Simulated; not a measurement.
# Timings for Si2H3Cl2F: PBE, CCSD(T) and more

Si2H3Cl2F (SMILES F[SiH](Cl)[SiH2]Cl) has 8 atoms, and is taken here as neutral and with spin multiplicity 1. A run at the CCSD(T)/def2-TZVPP level (241 basis functions) took 60 s, on 4 threads of an Intel Xeon Platinum 8375C (Ice Lake). Every run below took under five minutes.

Neighbour distances: Si–Cl 2.05 to 2.06 Å, Si–Si 2.34 Å, Si–F 1.59 Å, Si–H 1.48 Å. Single points, run with an electronic-structure code. Each one ran with 4 threads of an Intel Xeon Platinum 8375C (Ice Lake).

| Method | Basis | Energy (hartree) | Correlation energy (hartree) | HOMO–LUMO gap (eV) | Dipole (D) | Wall time | Notes |
| --- | --- | --- | --- | --- | --- | --- | --- |
| PBE-D4 | def2-TZVPP (241 functions) | −1600.52282 | – | 5.22 | 1.09 | 2.0 s | also forces |
| r²SCAN-D4 | def2-TZVPP (241 functions) | −1601.13940 | – | 5.80 | 1.13 | 3.5 s | also forces |
| B3LYP-D4 | def2-TZVPP (241 functions) | −1601.37475 | – | 6.95 | 1.19 | 4.0 s | also forces |
| PBE0-D4 | def2-TZVPP (241 functions) | −1600.65515 | – | 7.31 | – | 2.7 s |  |
| ωB97X-V | def2-TZVPP (241 functions) | −1601.02937 | – | 11.69 | – | 6.0 s |  |
| B2PLYP | def2-TZVPP (241 functions) | −1600.73700 | – | – | – | 4.0 s | 21 frozen orbitals |
| MP2 | def2-QZVPP (427 functions) | −1599.31000 | −0.94438 | – | – | 14 s | 21 frozen orbitals |
| CCSD(T) | def2-TZVPP (241 functions) | −1599.27041 | −0.95346 | – | – | 60 s | 21 frozen orbitals |

At the same numerical settings on the same kind of machine, r²SCAN-D4/def2-TZVPP took about 1.7 times as long as PBE-D4/def2-TZVPP, and B3LYP-D4/def2-TZVPP about 2.0 times. No ratio to PBE-D4/def2-TZVPP is drawn for the other higher levels, since the runs differ in settings.

The CCSD(T)/def2-TZVPP run was launched with `dft run in.yaml --threads 4 --pin off --events-out ev --progress --plain --max-ram 10444MiB`.

Each time is the wall time of a single run on a host shared with other jobs, which makes it rough. The times of the program are those of a development build of December 2026. Unless noted, its times include a search for a lower state from other starts. Results belong to these settings; their convergence is not shown here.
